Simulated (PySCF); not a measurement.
# C3H12N2Si at 2 levels of theory: results, times and hardware

C3H12N2Si (SMILES NCCC[SiH2]N) has 18 atoms, and is taken here as neutral and with spin multiplicity 1. An NMR calculation at the PBE0/pcSseg-1 level (169 basis functions) needed 16 s in PySCF, on 1 thread of an Arm Neoverse V2. Every run below took under a minute.

Neighbour distances include: Si–N 1.72 Å, Si–C 1.90 Å, C–N 1.46 Å, C–C 1.52 to 1.53 Å. NMR calculations, computed with PySCF 2.14.0 (with in-house routines). Settings: pcSseg-1 (169 functions); density fitting. Each one ran with 1 thread of an Arm Neoverse V2.
- B97-2: 16 s; mean C shielding 155.9 ppm, mean H shielding 30.06 ppm, HOMO–LUMO gap 7.55 eV
- PBE0: 16 s; mean C shielding 156.6 ppm, mean H shielding 29.93 ppm, HOMO–LUMO gap 7.79 eV

Each time is the wall time of a single run on a host shared with other jobs, which makes it rough. The results hold for the settings shown, and need not be converged.
